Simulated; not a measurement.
# C2H5GaO: results and run times by method

C2H5GaO (SMILES C[CH2][Ga+][O-]) has 9 atoms, and is taken here as neutral and with spin multiplicity 1. A run at the CCSD(T)/def2-SVP level (99 basis functions) took 8.4 s, on 2 threads of an Arm Neoverse V2. Every run below took under ten seconds.

Neighbour distances: Ga–O 1.65 Å, Ga–C 1.94 Å, C–C 1.53 Å, C–H 1.10 Å. Single points, run with an electronic-structure code. Hardware for each run: 2 threads of an Arm Neoverse V2.

| Method | Basis | Energy (hartree) | Correlation energy (hartree) | HOMO–LUMO gap (eV) | Dipole (D) | Wall time | Notes |
| --- | --- | --- | --- | --- | --- | --- | --- |
| PBE0 | def2-TZVPD (213 functions) | −2078.90893 | – | 6.20 | 6.06 | 6.0 s | also forces |
| MP2 | def2-TZVPP (211 functions) | −2077.61044 | −0.83442 | – | – | 3.6 s | 12 frozen orbitals |
| CCSD(T) | def2-SVP (99 functions) | −2077.08920 | −0.74714 | – | – | 8.4 s | 12 frozen orbitals |

No ratio to PBE0/def2-TZVPD is drawn for MP2/def2-TZVPP or CCSD(T)/def2-SVP, since the runs differ in settings.

Another geometry was used too. Neighbour distances: Ga–O 1.62 Å, Ga–C 2.08 Å, C–C 1.52 Å, C–H 1.09 Å. Single point, computed with an electronic-structure code. Settings: def2-SVP (99 functions); no search from other starts. r²SCAN-D4 took 1.4 s on 2 threads of an Arm Neoverse V2. Result: energy −2078.81468 hartree.

The CCSD(T)/def2-SVP run was launched with `dft run input.yaml --threads 2 --pin off --max-ram 4350MiB --events-out events.jsonl --progress --plain --runs-dir runs`.

Each time is the wall time of a single run on a shared host, where other jobs can slow it. The program was a development build of December 2026, and later builds may differ in speed. Unless noted, its times include a search for a lower state from other starts. The results hold for the settings shown, and need not be converged.
